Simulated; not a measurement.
B2SiH4 at 2 levels of theory: results, times and hardware

B2SiH4 (SMILES BB[SiH]) has 7 atoms, and is taken here as neutral and with spin multiplicity 1. A run at the r²SCAN-D4/def2-SVP level (66 basis functions) finished in 0.84 s, on 2 threads of an Arm Neoverse V1. Every run below took under ten seconds.

Neighbour distances: B–Si 1.83 Å, B–B 1.63 Å, Si–H 1.48 Å, B–H 1.18 to 1.19 Å. Single points, run with an electronic-structure code. Each run used 2 threads of an Arm Neoverse V1.

Method     Basis                    Energy (hartree)  Wall time  Notes
r²SCAN-D4  def2-SVP (66 functions)  −341.24161        0.84 s     no search from other starts
HF         STO-3G (23 functions)    −336.47451        0.08 s

No ratio is drawn from the two times, since the runs differ in settings.

The r²SCAN-D4/def2-SVP run was launched with:
    dft run input.yaml --threads 2 --pin off --max-ram 4350MiB --events-out events.jsonl --progress --plain --runs-dir runs

Times are wall-clock times, each measured once on a shared host, where other jobs can slow it. The times of the program are those of a development build of December 2026. Unless noted, its times include a search for a lower state from other starts. Results belong to these settings; their convergence is not shown here.
